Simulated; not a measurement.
# The cost of calculations on C2H3Sn

C2H3Sn (SMILES C=[C]=[SnH]) has 6 atoms, and is taken here as neutral and with spin multiplicity 2. A run at the CCSD(T)/def2-SVP level (69 basis functions) took 14 s, on 1 thread of an Arm Neoverse V1. Every run below took under a minute.

Neighbour distances: Sn–C 2.15 Å, C–C 1.31 Å, Sn–H 1.79 Å, C–H 1.10 Å. Single points, computed with an electronic-structure code. Settings: unrestricted; core potential. Hardware for each run: 1 thread of an Arm Neoverse V1.
- PBE0 (def2-TZVPD, 157 functions; also forces): 12 s; energy −292.13572 hartree, dipole 0.74 D
- MP2 (def2-TZVPP, 154 functions; 6 frozen orbitals): 17 s; energy −291.35421 hartree, correlation energy −0.59018 hartree
- CCSD(T) (def2-SVP, 69 functions; 6 frozen orbitals): 14 s; energy −291.05156 hartree, correlation energy −0.38357 hartree

No ratio to PBE0/def2-TZVPD is drawn for MP2/def2-TZVPP or CCSD(T)/def2-SVP, since the runs differ in settings. ⟨S²⟩ of the unrestricted determinant reaches 0.93, against 0.75 for a pure spin state.

Another geometry was used too. Neighbour distances: Sn–C 2.13 Å, C–C 1.29 Å, Sn–H 1.81 Å, C–H 1.09 Å. Single point, run with an electronic-structure code. Settings: def2-SVP (69 functions); unrestricted; no search from other starts; core potential. r²SCAN-D4 took 3.9 s on 1 thread of an Arm Neoverse V1. Result: energy −292.16592 hartree.

The CCSD(T)/def2-SVP run was launched with `dft run input.yaml --threads 1 --pin off --max-ram 2610MiB --events-out events.jsonl --progress --plain --runs-dir runs`.

Times are wall-clock times, each measured once on a host shared with other jobs, which makes it rough. The times of the program are those of a development build of December 2026. Unless noted, its times include a search for a lower state from other starts. Results belong to these settings; their convergence is not shown here.
